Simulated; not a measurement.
# The cost of calculations on GeNHOClF

GeNHOClF (SMILES [F][Ge]1([Cl])[NH][O]1) has 6 atoms, and is taken here as neutral and with spin multiplicity 1. A run at the r²SCAN-D4/def2-SVP level (97 basis functions) needed 2.9 s, on 1 thread of an Intel Xeon Platinum 8259CL (Cascade Lake). Every run below took under ten seconds.

Neighbour distances include: Ge–Cl 2.05 Å, Ge–F 1.75 Å, Ge–O 1.73 Å, Ge–N 1.78 Å. Single points, computed with an electronic-structure code. Each one ran with 1 thread of an Intel Xeon Platinum 8259CL (Cascade Lake).

| Method | Basis | Energy (hartree) | HOMO–LUMO gap (eV) | Wall time | Notes |
| --- | --- | --- | --- | --- | --- |
| r²SCAN-D4 | def2-SVP (97 functions) | −2766.86874 | 3.03 | 2.9 s | no search from other starts |
| HF | STO-3G (43 functions) | −2732.52119 | – | 0.63 s |  |

No cost ratio is given, since the runs differ in settings.

The r²SCAN-D4/def2-SVP run was launched with `dft run input.yaml --threads 1 --pin off --max-ram 2610MiB --events-out events.jsonl --progress --plain --runs-dir runs`.

Times are wall-clock times, each measured once on a host shared with other jobs, which makes it rough. The times of the program are those of a development build of December 2026. Unless noted, its times include a search for a lower state from other starts. The results hold for the settings shown, and need not be converged.
